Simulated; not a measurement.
# CH3AlSn at 3 levels of theory: results, times and hardware

CH3AlSn has 6 atoms, and is taken here as neutral and with spin multiplicity 1. A run at the CCSD(T)/def2-TZVPP level (165 basis functions) finished in 37 s, on 2 threads of an Arm Neoverse V2. Every run below took under a minute.

Neighbour distances: Sn–C 2.18 Å, Al–C 1.99 Å, Sn–H 1.79 Å, C–H 1.10 Å. Single points, run with an electronic-structure code. Settings: core potential. Each run used 2 threads of an Arm Neoverse V2.
- PBE0 (def2-TZVPD, 163 functions; also forces): 4.2 s; energy −496.44723 hartree, HOMO–LUMO gap 3.09 eV, dipole 0.98 D
- CCSD(T) (def2-TZVPP, 165 functions; 10 frozen orbitals): 37 s; energy −495.43870 hartree, correlation energy −0.58686 hartree

No cost ratio is given, since the runs differ in settings.

Another geometry was used too. Neighbour distances: Sn–C 2.25 Å, Al–C 2.00 Å, Sn–H 1.84 Å, C–H 1.11 Å. Single point, computed with an electronic-structure code. Settings: def2-SVP (73 functions); no search from other starts; core potential. r²SCAN-D4 took 1.1 s on 2 threads of an Arm Neoverse V2. Result: energy −496.49114 hartree.

The CCSD(T)/def2-TZVPP run was launched with `dft run input.yaml --threads 2 --pin off --max-ram 4350MiB --events-out events.jsonl --progress --plain --runs-dir runs`.

Each time is the wall time of a single run on a host shared with other jobs, which makes it rough. The times of the program are those of a development build of December 2026. Unless noted, its times include a search for a lower state from other starts. The results hold for the settings shown, and need not be converged.
